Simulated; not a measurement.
# C5H7B: results and run times by method

C5H7B (SMILES BCC(=C)C#C) has 13 atoms, and is taken here as neutral and with spin multiplicity 1. A run at the r²SCAN-D4/def2-SVP level (119 basis functions) took 1.7 s, on 2 threads of an Intel Xeon at 2.7 GHz. Every run below took under ten seconds.

Neighbour distances: C–C 1.20 to 1.50 Å, B–C 1.57 Å, C–H 1.05 to 1.10 Å, B–H 1.17 Å. Single points, run with an electronic-structure code. Hardware for each run: 2 threads of an Intel Xeon at 2.7 GHz.
- r²SCAN-D4 (def2-SVP, 119 functions; no search from other starts): 1.7 s; energy −219.16552 hartree
- HF (STO-3G, 37 functions): 0.39 s; energy −215.32661 hartree

No cost ratio is given, since the runs differ in settings.

The r²SCAN-D4/def2-SVP run was launched with `dft run input.yaml --threads 2 --pin off --max-ram 4350MiB --events-out events.jsonl --progress --plain --runs-dir runs`.

Each time is the wall time of a single run on a host shared with other jobs, which makes it rough. The program was a development build of December 2026, and later builds may differ in speed. Unless noted, its times include a search for a lower state from other starts. The results hold for the settings shown, and need not be converged.
